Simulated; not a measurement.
# LuFe2 at 2 levels of theory: results, times and hardware

The system is a crystal of composition LuFe2. A relaxation of cell and atoms at the r²SCAN level (6 atoms, 10×10×10 k mesh) finished in 8.9 min, on 1 thread of an Arm Neoverse V1.

Starting cell: 6 atoms, space group Fd-3m, edges of 5.094 Å, angles of 60°, 15.58 Å³ per atom. Relaxations of cell and atoms, run with an electronic-structure code. Further output: populations. Settings: a 10×10×10 k mesh; spin-polarised. Hardware for each run: 1 thread of an Arm Neoverse V1.

| Method | Basis | Relaxed volume (Å³/atom) | Gap (eV) | Net moment (μB) | Wall time |
| --- | --- | --- | --- | --- | --- |
| PBE | PAW, 420 eV | 15.16 | none | 6.05 | 4.5 min |
| r²SCAN | PAW, 500 eV | 15.66 | none | 7.49 | 8.9 min |

No ratio is drawn from the two times, since the runs differ in settings.

The r²SCAN run was launched with `dft run input.yaml --threads 1 --pin off --max-ram 2560MiB --backend cpu --events-out ev --progress --plain --runs-dir out`.

Times are wall-clock times, each measured once on a shared host, where other jobs can slow it. The program was a development build of December 2026, and later builds may differ in speed. With spin, its times can include a search for a lower state. Some runs may not have reached the lowest state. The results hold for the settings shown, and need not be converged.
